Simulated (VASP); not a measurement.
# HF: results and run times by method

The system is a periodic cell of composition HF. A run at the r²SCAN level (2 atoms, 1×1×1 k mesh) finished in 20 min in VASP, with 1 MPI rank on an Intel Xeon.

Cell: 2 atoms, edges of 8.000, 8.000 and 9.100 Å, angles of 90°. Single points with forces and stress, run with VASP 6.6.1. Settings: plane waves to 520 eV with PAW (F, H); a 1×1×1 k mesh; no spin polarisation. Each one ran with 1 MPI rank on an Intel Xeon.

| Method | Gap (eV) | Largest force (eV/Å) | Wall time | Notes |
| --- | --- | --- | --- | --- |
| PBE | 8.16 | 1.680 | 25 s | also fields on a grid |
| HF | 17.58 | 3.547 | 59 s |  |

No cost ratio is given, since the runs differ in settings. The forces show that the atoms are well away from equilibrium. The time of HF includes a first step with PBE, which took 25 s.

Another structure of this composition: 2 atoms, edges of 15.000, 15.500 and 16.000 Å, angles of 90°. Single point with forces, stress and fields on a grid, run with VASP 6.6.1. Settings: plane waves to 580 eV with PAW (F, H); a 1×1×1 k mesh; no spin polarisation; symmetry off. r²SCAN took 20 min with 1 MPI rank on an Intel Xeon. Result: gap 9.76 eV, largest force 0.394 eV/Å.

The time of r²SCAN includes a first step with PBE, which took 6.5 min.

Each step of the r²SCAN run was launched with `mpirun -np 1 vasp_gam > vasp.out`.

Each time is the wall time of a single run on a host shared with other jobs, which makes it rough. Gaps lie between the cell's highest filled and lowest empty level on the k mesh. The 1×1×1 mesh is coarse, and a denser one would cost more. Results belong to these settings; their convergence is not shown here.
